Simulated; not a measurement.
What PBE0 and CCSD(T) cost for CFSTe

CFSTe (SMILES FC(=S)[Te-]) has 4 atoms, and is taken here with a charge of −1 and with spin multiplicity 3, which need not be its ground state. A run at the CCSD(T)/def2-SVPD level (105 basis functions) finished in 3.7 min, on 1 thread of an Intel Xeon at 2.5 GHz (Skylake/Cascade Lake).

Neighbour distances: C–Te 2.15 Å, C–S 1.72 Å, C–F 1.39 Å. Single points, run with an electronic-structure code. Settings: unrestricted; core potential. Each one ran with 1 thread of an Intel Xeon at 2.5 GHz (Skylake/Cascade Lake).

Method   Basis                        Energy (hartree)  Correlation energy (hartree)  Wall time  Notes
MP2      def2-TZVPPD (187 functions)  −802.91491        −1.02216                      2.3 min    11 frozen orbitals
CCSD(T)  def2-SVPD (105 functions)    −802.21283        −0.62442                      3.7 min    11 frozen orbitals

No cost ratio is given, since the runs differ in settings.

Another geometry was used too. Neighbour distances: C–Te 2.07 Å, C–S 1.65 Å, C–F 1.38 Å. Single point, computed with an electronic-structure code. Settings: def2-TZVPD (182 functions); unrestricted; core potential. PBE0 took 2.0 min on 1 thread of an Intel Xeon at 2.5 GHz (Skylake/Cascade Lake). Result: energy −803.95681 hartree.

The CCSD(T)/def2-SVPD run was launched with:
    dft run input.yaml --threads 1 --pin off --max-ram 2610MiB --events-out events.jsonl --progress --plain --runs-dir runs

Each time is the wall time of a single run on a host shared with other jobs, which makes it rough. The program was a development build of December 2026, and later builds may differ in speed. Unless noted, its times include a search for a lower state from other starts. The results hold for the settings shown, and need not be converged.
